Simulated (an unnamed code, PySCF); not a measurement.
# C5H6FN: results and run times by method

C5H6FN (SMILES Cn1cccc1F) has 13 atoms, and is taken here as neutral and with spin multiplicity 1. An NMR calculation at the B3LYP/pcSseg-1 level (149 basis functions) finished in 12 s in PySCF, on 1 thread of an Arm Neoverse V2.

Neighbour distances: C–F 1.34 Å, C–N 1.36 to 1.44 Å, C–C 1.36 to 1.41 Å, C–H 1.07 to 1.09 Å. NMR calculations, computed with PySCF 2.14.0 (with in-house routines). Settings: density fitting. Each run used 1 thread of an Arm Neoverse V2.

| Method | Basis | Mean C shielding (ppm) | Mean H shielding (ppm) | HOMO–LUMO gap (eV) | Wall time | Notes |
| --- | --- | --- | --- | --- | --- | --- |
| PBE | ANO-RCC-VDZP (128 functions) | 93.3 | 26.90 | 4.56 | 52 s |  |
| B3LYP | pcSseg-1 (149 functions) | 80.8 | 27.05 | 6.59 | 12 s | also field gradients |
| PBE0 | pcSseg-1 (149 functions) | 86.5 | 26.90 | 7.06 | 15 s | also field gradients and fields on a grid |

No ratio to PBE/ANO-RCC-VDZP is drawn for B3LYP/pcSseg-1 or PBE0/pcSseg-1, since the runs differ in settings.

Neighbour distances: C–F 1.34 Å, C–N 1.36 to 1.44 Å, C–C 1.36 to 1.41 Å, C–H 1.07 to 1.09 Å. Single point, computed with the unnamed code. Settings: def2-SVP (128 functions); no search from other starts. r²SCAN-D4 result: energy −348.26729 hartree, HOMO–LUMO gap 5.53 eV.

The r²SCAN-D4/def2-SVP run was launched with `dft run input.yaml --threads 2 --pin off --max-ram 5220MiB --events-out events.jsonl --progress --plain --runs-dir runs`.

Each time is the wall time of a single run on a host shared with other jobs, which makes it rough. The unnamed code was a development build of December 2026. The results hold for the settings shown, and need not be converged.
